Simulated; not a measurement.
# The cost of calculations on WSi10N16

The system is a supercell of composition WSi10N16 with a charge of −2 per cell. A run at the HSE06 level (27 atoms, 1×1×1 shifted k mesh) needed 14 s, on 8 threads of an Arm Neoverse V2, building on an earlier run.

Cell: 27 atoms, edges of 7.663, 7.663 and 5.852 Å, angles of 90°, 90° and 120°, 11.02 Å³ per atom. Single points with forces, run with an electronic-structure code. Settings: a 1×1×1 shifted k mesh; no spin polarisation. Each run used 8 threads of an Arm Neoverse V2.

| Method | Basis | Gap (eV) | Largest force (eV/Å) | Wall time | Notes |
| --- | --- | --- | --- | --- | --- |
| PBE | PAW (an earlier set), 550 eV | 2.79 | 0.017 | 2.6 s |  |
| r²SCAN | PAW (an earlier set), 500 eV | 3.09 | 0.485 | 3.8 s |  |
| HSE06 | PAW (an earlier set), 420 eV | 4.07 | 0.801 | 14 s | started from an earlier run; also populations and analysis of states |

No ratio to PBE is drawn for r²SCAN or HSE06, since the runs differ in settings.

The HSE06 run was launched with `dft run input.yaml --threads 8 --pin off --max-ram 19783MiB --backend cpu --events-out ev --progress --plain --runs-dir out`.

Times are wall-clock times, each measured once on a shared host, where other jobs can slow it. The program was a development build of December 2026, and later builds may differ in speed. Gaps lie between the cell's highest filled and lowest empty level on the k mesh. The 1×1×1 mesh is coarse, and a denser one would cost more. Results belong to these settings; their convergence is not shown here.
